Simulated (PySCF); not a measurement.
# The cost of calculations on C3H7BFN

C3H7BFN (SMILES C=CB(F)NC) has 13 atoms, and is taken here as neutral and with spin multiplicity 1. An NMR calculation at the PBE0/pcSseg-1 level (137 basis functions) took 5.4 s in PySCF, on 1 thread of an AMD EPYC 9R45 (Zen 5). Every run below took under ten seconds.

Neighbour distances include: B–F 1.34 Å, C–N 1.45 Å, C–C 1.33 Å, B–N 1.39 Å. NMR calculation, run with PySCF 2.14.0 (with in-house routines). Settings: pcSseg-1 (137 functions); density fitting. PBE0 took 5.4 s on 1 thread of an AMD EPYC 9R45 (Zen 5). Result: mean C shielding 82.9 ppm, mean H shielding 27.33 ppm, HOMO–LUMO gap 6.81 eV.

Neighbour distances include: B–F 1.34 Å, C–N 1.45 Å, C–C 1.33 Å, B–N 1.39 Å. NMR calculation, run with PySCF 2.14.0 (with in-house routines). Settings: pcSseg-1 (137 functions); density fitting. B3LYP took 9.4 s on 1 thread of an AMD EPYC 7R13 (Zen 3). Result: mean C shielding 77.9 ppm, mean H shielding 27.50 ppm, HOMO–LUMO gap 6.37 eV.

Times are wall-clock times, each measured once on a shared host, where other jobs can slow it. The results hold for the settings shown, and need not be converged.
